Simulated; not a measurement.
# The cost of calculations on C6H5Br

C6H5Br (SMILES C#CC=CC(=C)Br) has 12 atoms, and is taken here as neutral and with spin multiplicity 1. A run at the CCSD(T)/def2-SVP level (141 basis functions) took 70 s, on 2 threads of an Intel Xeon Platinum 8488C (Sapphire Rapids). Every run below took under five minutes.

Neighbour distances: C–Br 1.92 Å, C–C 1.22 to 1.45 Å, C–H 1.07 to 1.10 Å. Single points, computed with an electronic-structure code. Each one ran with 2 threads of an Intel Xeon Platinum 8488C (Sapphire Rapids).

| Method | Basis | Energy (hartree) | Correlation energy (hartree) | HOMO–LUMO gap (eV) | Dipole (D) | Wall time | Notes |
| --- | --- | --- | --- | --- | --- | --- | --- |
| PBE0 | def2-SVPD (201 functions) | −2804.64358 | – | 4.84 | 1.48 | 16 s | also forces |
| MP2 | def2-TZVPP (304 functions) | −2803.72442 | −1.21376 | – | – | 31 s | 15 frozen orbitals |
| CCSD(T) | def2-SVP (141 functions) | −2803.02950 | −1.09053 | – | – | 70 s | 15 frozen orbitals |

No ratio to PBE0/def2-SVPD is drawn for MP2/def2-TZVPP or CCSD(T)/def2-SVP, since the runs differ in settings.

Another geometry was used too. Neighbour distances: C–Br 1.92 Å, C–C 1.20 to 1.44 Å, C–H 1.05 to 1.08 Å. Single point, computed with an electronic-structure code. Settings: def2-SVP (141 functions); no search from other starts. r²SCAN-D4 took 3.3 s on 2 threads of an Intel Xeon Platinum 8488C (Sapphire Rapids). Result: energy −2805.06107 hartree, HOMO–LUMO gap 3.42 eV.

The CCSD(T)/def2-SVP run was launched with `dft run input.yaml --threads 2 --pin off --max-ram 5220MiB --events-out events.jsonl --progress --plain --runs-dir runs`.

Each time is the wall time of a single run on a host shared with other jobs, which makes it rough. The program was a development build of December 2026, and later builds may differ in speed. Unless noted, its times include a search for a lower state from other starts. The results hold for the settings shown, and need not be converged.
